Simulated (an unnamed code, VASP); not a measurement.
How long does HSE06 take for B17N18H?

The system is a supercell of composition B17N18H. A run at the HSE06 level (36 atoms, 1×1×1 shifted k mesh) took 20 s in the unnamed code, on 8 threads of an AMD EPYC 9R45 (Zen 5), building on an earlier run.

Cell: 36 atoms, edges of 7.465, 7.465 and 6.495 Å, angles of 90°, 90° and 120°, 8.71 Å³ per atom. Single points with forces, computed with the unnamed code. Settings: a 1×1×1 shifted k mesh; spin-polarised; total moment held. Each one ran with 8 threads of an AMD EPYC 9R45 (Zen 5).

Method  Basis                         Gap (eV)  Largest force (eV/Å)  Net moment (μB)  Wall time  Notes
PBE     PAW (an earlier set), 550 eV  0.17      0.018                 2.00             2.3 s
r²SCAN  PAW (an earlier set), 500 eV  0.52      0.729                 2.00             3.4 s
HSE06   PAW (an earlier set), 420 eV  1.39      1.527                 2.00             20 s       started from an earlier run; also populations, field gradients and analysis of states

No ratio to PBE is drawn for r²SCAN or HSE06, since the runs differ in settings.

Cell: 36 atoms, edges of 7.465, 7.465 and 6.495 Å, angles of 90°, 90° and 120°, 8.71 Å³ per atom. Its atoms' positions may differ from those above. Single points with forces and stress, computed with VASP 6.6.1. Settings: a 1×1×1 shifted k mesh; no spin polarisation; symmetry off. Each one ran with 1 MPI rank on an Intel Xeon Platinum 8488C (Sapphire Rapids).

Method  Basis                  Gap (eV)  Pressure (GPa)  Largest force (eV/Å)  Notes
PBE     PAW (B, H, N), 520 eV  –         9.5             0.030
r²SCAN  PAW (B, H, N), 580 eV  –         6.0             0.358
HSE06   PAW (B, H, N), 520 eV  1.28      3.9             0.468                 PRECFOCK = Fast

The HSE06 (unnamed code) run was launched with:
    dft run input.yaml --threads 8 --pin off --max-ram 18841MiB --backend cpu --events-out ev --progress --plain --runs-dir out

Times are wall-clock times, each measured once on a shared host, where other jobs can slow it. The times of the unnamed code are those of a development build of December 2026. With spin, its times can include a search for a lower state. Gaps lie between the cell's highest filled and lowest empty level on the k mesh. The 1×1×1 mesh is coarse, and a denser one would cost more. Results belong to these settings; their convergence is not shown here.
